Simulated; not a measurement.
# How long does HSE06 take for B31SbN32?

The system is a supercell of composition B31SbN32 with a charge of +2 per cell. A run at the HSE06 level (64 atoms, 1×1×1 shifted k mesh) took 46 s, on 7 threads of an Arm Neoverse V2. Every run below took under a minute.

Starting cell: 64 atoms, edges of 7.212 Å, angles of 90°, 5.86 Å³ per atom. Relaxation of the atoms, run with an electronic-structure code. Further output: populations. Settings: plane waves to 420 eV with PAW; a 1×1×1 shifted k mesh; no spin polarisation; symmetry off. PBEsol took 14 s on 7 threads of an Arm Neoverse V2. Result: gap 4.66 eV.

Cell: 64 atoms, edges of 7.212 Å, angles of 90°, 5.86 Å³ per atom. Its atoms' positions may differ from those above. Single point with forces, populations and analysis of states, computed with an electronic-structure code. Settings: plane waves to 420 eV with PAW; a 1×1×1 shifted k mesh; no spin polarisation; symmetry off. HSE06 took 46 s on 7 threads of an Arm Neoverse V2. Result: gap 6.36 eV, largest force 0.579 eV/Å.

The forces show that the atoms are well away from equilibrium.

The HSE06 run was launched with `dft run in.yaml --threads 7 --pin off --max-ram 13300MiB --runs-dir r --events-out ev --progress --plain`.

Times are wall-clock times, each measured once on a shared host, where other jobs can slow it. The times of the program are those of a development build of December 2026. Gaps lie between the cell's highest filled and lowest empty level on the k mesh. The 1×1×1 mesh is coarse, and a denser one would cost more. Results belong to these settings; their convergence is not shown here.
